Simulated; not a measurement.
# CH2FLiSi: results and run times by method

CH2FLiSi has 6 atoms, and is taken here as neutral and with spin multiplicity 1. A run at the CCSD(T)/def2-TZVPP level (151 basis functions) needed 57 s, on 1 thread of an Intel Xeon at 2.5 GHz (Skylake/Cascade Lake). Every run below took under a minute.

Neighbour distances include: Si–F 1.80 Å, Si–C 1.77 Å, Li–Si 2.48 Å, Li–F 1.75 Å. Single points, run with an electronic-structure code. Each run used 1 thread of an Intel Xeon at 2.5 GHz (Skylake/Cascade Lake).

| Method | Basis | Energy (hartree) | Correlation energy (hartree) | HOMO–LUMO gap (eV) | Dipole (D) | Wall time | Notes |
| --- | --- | --- | --- | --- | --- | --- | --- |
| PBE0 | def2-TZVPD (155 functions) | −435.98692 | – | 4.92 | 4.69 | 12 s | also forces |
| CCSD(T) | def2-TZVPP (151 functions) | −435.57459 | −0.62235 | – | – | 57 s | 7 frozen orbitals |

No ratio is drawn from the two times, since the runs differ in settings.

The CCSD(T)/def2-TZVPP run was launched with `dft run input.yaml --threads 1 --pin off --max-ram 2610MiB --events-out events.jsonl --progress --plain --runs-dir runs`.

Each time is the wall time of a single run on a host shared with other jobs, which makes it rough. The times of the program are those of a development build of December 2026. Unless noted, its times include a search for a lower state from other starts. Results belong to these settings; their convergence is not shown here.
